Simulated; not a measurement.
# Timings for CH4AlClIn: PBE0, CCSD(T) and more

CH4AlClIn has 8 atoms, and is taken here with a charge of +1 and with spin multiplicity 1. A run at the CCSD(T)/def2-SVP level (96 basis functions) finished in 6.0 s, on 1 thread of an Intel Xeon 6975P-C (Granite Rapids). Every run below took under ten seconds.

Neighbour distances include: Al–Cl 2.78 Å, C–Cl 1.88 Å, Al–C 1.97 Å, Al–H 1.56 to 1.62 Å. No bond of normal length joins CH4AlCl and In, which come within 2.43 Å. Single points, run with an electronic-structure code. Settings: core potential. Hardware for each run: 1 thread of an Intel Xeon 6975P-C (Granite Rapids).
- PBE0 (def2-TZVPD, 218 functions; also forces): 9.0 s; energy −932.77876 hartree, HOMO–LUMO gap 5.84 eV
- MP2 (def2-TZVPP, 221 functions; 15 frozen orbitals): 6.3 s; energy −931.37036 hartree, correlation energy −0.70114 hartree
- CCSD(T) (def2-SVP, 96 functions; 15 frozen orbitals): 6.0 s; energy −930.84066 hartree, correlation energy −0.46083 hartree

No ratio to PBE0/def2-TZVPD is drawn for MP2/def2-TZVPP or CCSD(T)/def2-SVP, since the runs differ in settings.

The CCSD(T)/def2-SVP run was launched with `dft run input.yaml --threads 1 --pin off --max-ram 2610MiB --events-out events.jsonl --progress --plain --runs-dir runs`.

Times are wall-clock times, each measured once on a shared host, where other jobs can slow it. The times of the program are those of a development build of December 2026. Unless noted, its times include a search for a lower state from other starts. The results hold for the settings shown, and need not be converged.
